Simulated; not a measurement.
# The cost of calculations on CH7AlBeSi

CH7AlBeSi has 11 atoms, and is taken here as neutral and with spin multiplicity 1. A run at the r²SCAN-D4/def2-SVP level (94 basis functions) took 1.8 s, on 2 threads of an Arm Neoverse V1. Every run below took under ten seconds.

Neighbour distances include: Al–Si 2.36 Å, Al–C 2.00 Å, Be–Al 2.51 Å, Si–H 1.52 Å. Single points, computed with an electronic-structure code. Each run used 2 threads of an Arm Neoverse V1.
- r²SCAN-D4 (def2-SVP, 94 functions; no search from other starts): 1.8 s; energy −588.56653 hartree
- HF (STO-3G, 35 functions): 0.14 s; energy −580.42890 hartree

No cost ratio is given, since the runs differ in settings.

The r²SCAN-D4/def2-SVP run was launched with `dft run input.yaml --threads 2 --pin off --max-ram 4350MiB --events-out events.jsonl --progress --plain --runs-dir runs`.

Times are wall-clock times, each measured once on a shared host, where other jobs can slow it. The times of the program are those of a development build of December 2026. Unless noted, its times include a search for a lower state from other starts. The results hold for the settings shown, and need not be converged.
